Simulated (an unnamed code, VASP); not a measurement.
What PBE and HSE06 cost for SiCCl2

The system is a slab of composition SiCCl2. A run at the HSE06 level (4 atoms, 6×6×1 k mesh) needed 50 s in the unnamed code, on 4 threads of an Arm Neoverse V1.

Cell: 4 atoms, edges of 3.253, 3.253 and 32.491 Å, angles of 90°, 90° and 120°. Single points with forces and stress, computed with the unnamed code. Settings: no spin polarisation.

Method  Basis        k mesh   Gap (eV)  Largest force (eV/Å)  Wall time  Hardware                    Notes
PBE     PAW, 420 eV  12×12×1  2.23      0.294                 7.6 s      2 threads, Arm Neoverse V1  also bands on a path
PBEsol  PAW, 420 eV  6×6×1    2.13      0.177                 1.5 s      4 threads, Arm Neoverse V1
r²SCAN  PAW, 500 eV  12×12×1  2.66      0.002                 18 s       2 threads, Arm Neoverse V1  also bands on a path
HF      PAW, 420 eV  6×6×1    9.74      0.174                 2.0 min    4 threads, Arm Neoverse V2  also bands on a path
HSE06   PAW, 420 eV  6×6×1    3.50      0.270                 50 s       4 threads, Arm Neoverse V1
PBE0    PAW, 420 eV  6×6×1    4.25      0.284                 68 s       4 threads, Arm Neoverse V2  also bands on a path and fields on a grid

At the same numerical settings on the same kind of machine, HSE06 took about 33 times as long as PBEsol. No ratio to PBEsol is drawn for r²SCAN or PBE0, since the runs differ in hardware and settings. From PBEsol to HSE06 the gap goes from 2.13 to 3.50 eV.

The cell is the same as above. Single points with forces and stress, run with VASP 6.6.1. Settings: no spin polarisation. Hardware for each run: 1 MPI rank on an Intel Xeon.

Method  Basis                    k mesh   Gap (eV)  Largest force (eV/Å)  Notes
PBE     PAW (C, Cl, Si), 520 eV  12×12×1  2.25      0.241
r²SCAN  PAW (C, Cl, Si), 580 eV  12×12×1  2.67      0.073                 also fields on a grid
PBE0    PAW (C, Cl, Si), 520 eV  6×6×1    4.27      0.379                 also fields on a grid

The starting cell is the same as above. Relaxation of the atoms and part of the cell, computed with the unnamed code. Settings: plane waves to 420 eV with PAW; a 6×6×1 k mesh; no spin polarisation. HSE06 took 2.8 min on 4 threads of an Arm Neoverse V2. Result: gap 3.48 eV.

Another structure of this composition, at the start: 4 atoms, edges of 3.276, 3.276 and 32.491 Å, angles of 90°, 90° and 120°. Relaxations of the atoms and part of the cell, run with the unnamed code. Settings: a 12×12×1 k mesh; no spin polarisation. Hardware for each run: 4 threads of an Arm Neoverse V2.

Method  Basis        Gap (eV)  Wall time  Notes
PBEsol  PAW, 420 eV  2.16      12 s       also fields on a grid
r²SCAN  PAW, 500 eV  2.66      32 s

No cost ratio is given, since the runs differ in settings.

The HSE06 (single point) run was launched with:
    dft run input.yaml --threads 4 --pin off --max-ram 4608MiB --backend cpu --events-out ev --progress --plain --runs-dir out

Times are wall-clock times, each measured once on a host shared with other jobs, which makes it rough. The times of the unnamed code are those of a development build of December 2026. Gaps lie between the cell's highest filled and lowest empty level on the k mesh. The results hold for the settings shown, and need not be converged.
